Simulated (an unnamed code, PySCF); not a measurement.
# Timings for C4H6F2OSe: r²SCAN and more

C4H6F2OSe (SMILES COC1(F)C[Se]C1F) has 14 atoms, and is taken here as neutral and with spin multiplicity 1.

Neighbour distances include: C–Se 1.98 to 1.99 Å, C–F 1.35 to 1.40 Å, C–O 1.36 to 1.42 Å, C–C 1.54 Å. Single points, run with the unnamed code. Each run used 4 threads of an Arm Neoverse V2.
- r²SCAN-D4 (def2-SVP, 160 functions; no search from other starts): 2.0 s; energy −2831.62316 hartree
- HF (STO-3G, 59 functions): 0.26 s; energy −2796.58493 hartree

Another geometry was used too. Neighbour distances include: C–Se 1.98 Å, C–F 1.35 to 1.40 Å, C–O 1.36 to 1.43 Å, C–C 1.53 to 1.55 Å. TDDFT calculation with polarisability, run with PySCF 2.14.0 (with in-house routines). Settings: def2-SVPD (238 functions); density fitting; PBE0 (6 singlets and 2 triplets). Result: lowest singlet excitation 4.19 eV, HOMO–LUMO gap 5.88 eV.

The r²SCAN-D4/def2-SVP run was launched with `dft run input.yaml --threads 4 --pin off --max-ram 7830MiB --events-out events.jsonl --progress --plain --runs-dir runs`.

Each time is the wall time of a single run on a shared host, where other jobs can slow it. The times of the unnamed code are those of a development build of December 2026. Unless noted, its times include a search for a lower state from other starts. Results belong to these settings; their convergence is not shown here.
